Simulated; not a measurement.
# C2H2FI at 11 levels of theory: results, times and hardware

C2H2FI (SMILES C=C(F)I) has 6 atoms, and is taken here as neutral and with spin multiplicity 1. A run at the CCSD(T)/def2-SVP level (78 basis functions) took 23 s, on 1 thread of an Arm Neoverse V2.

Neighbour distances: C–I 2.08 Å, C–F 1.33 Å, C–C 1.32 Å, C–H 1.08 Å. Single points, computed with an electronic-structure code. Settings: def2-SVP (78 functions); core potential. Each one ran with 1 thread of an Arm Neoverse V2.

| Method | Energy (hartree) | Correlation energy (hartree) | HOMO–LUMO gap (eV) | Wall time | Notes |
| --- | --- | --- | --- | --- | --- |
| BLYP | −474.68317 | – | 4.24 | 5.4 s |  |
| PBE | −474.57630 | – | 4.32 | 5.4 s |  |
| r²SCAN | −474.80588 | – | 4.75 | 12 s |  |
| HF | −472.80274 | – | 12.54 | 2.4 s |  |
| B3LYP | −474.87483 | – | 5.91 | 7.2 s |  |
| HSE06 | −474.59585 | – | 5.62 | 7.8 s |  |
| ωB97M-V | −474.70060 | – | 10.65 | 67 s |  |
| B2PLYP | −474.33654 | – | – | 9.9 s | 7 frozen orbitals |
| MP2 | −473.36953 | −0.56679 | – | 2.9 s | 7 frozen orbitals |
| RPA@PBE | −473.63838 | −0.87186 | – | 11 s | 7 frozen orbitals |
| CCSD(T) | −473.41322 | −0.61049 | – | 23 s | 7 frozen orbitals |

On like hardware and at like settings, B2PLYP took about 1.8 times as long as PBE, MP2 about 0.54 times and RPA@PBE about 2.1 times. A ratio under one can come from fewer iterations or a quieter host. No ratio to PBE is drawn for r²SCAN or CCSD(T), since the runs differ in settings. MP2 gives 93 % of the correlation energy of CCSD(T).

The CCSD(T) run was launched with `dft run run.yaml --threads 1 --pin off --max-ram 2610MiB --events-out events.jsonl --progress --plain --runs-dir runs`.

Times are wall-clock times, each measured once on a host shared with other jobs, which makes it rough. The times of the program are those of a development build of December 2026. Unless noted, its times include a search for a lower state from other starts. Results belong to these settings; their convergence is not shown here.
